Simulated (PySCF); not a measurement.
# Timings for C4H7F3OSi: HCTH407, PBE0 and more

C4H7F3OSi (SMILES C=C[SiH2]OCC(F)(F)F) has 16 atoms, and is taken here as neutral and with spin multiplicity 1. An NMR calculation at the PBE0/pcSseg-1 level (195 basis functions) needed 30 s in PySCF, on 1 thread of an Arm Neoverse V1. Every run below took under a minute.

Neighbour distances include: Si–O 1.65 Å, Si–C 1.89 Å, C–F 1.33 to 1.34 Å, C–O 1.37 Å. NMR calculations, computed with PySCF 2.14.0 (with in-house routines). Settings: density fitting. Each one ran with 1 thread of an Arm Neoverse V1.
- HCTH407 (6-31G*, 144 functions; continuum solvent, water): 16 s; mean C shielding 83.0 ppm, mean H shielding 26.88 ppm, HOMO–LUMO gap 5.50 eV
- CAM-B3LYP (pcSseg-0, 99 functions; also field gradients): 15 s; mean C shielding 66.0 ppm, mean H shielding 27.48 ppm, HOMO–LUMO gap 10.25 eV
- PBE0 (pcSseg-1, 195 functions; also field gradients): 30 s; mean C shielding 65.8 ppm, mean H shielding 26.22 ppm, HOMO–LUMO gap 7.49 eV

No ratio to HCTH407/6-31G* is drawn for CAM-B3LYP/pcSseg-0 or PBE0/pcSseg-1, since the runs differ in settings.

Times are wall-clock times, each measured once on a host shared with other jobs, which makes it rough. Results belong to these settings; their convergence is not shown here.
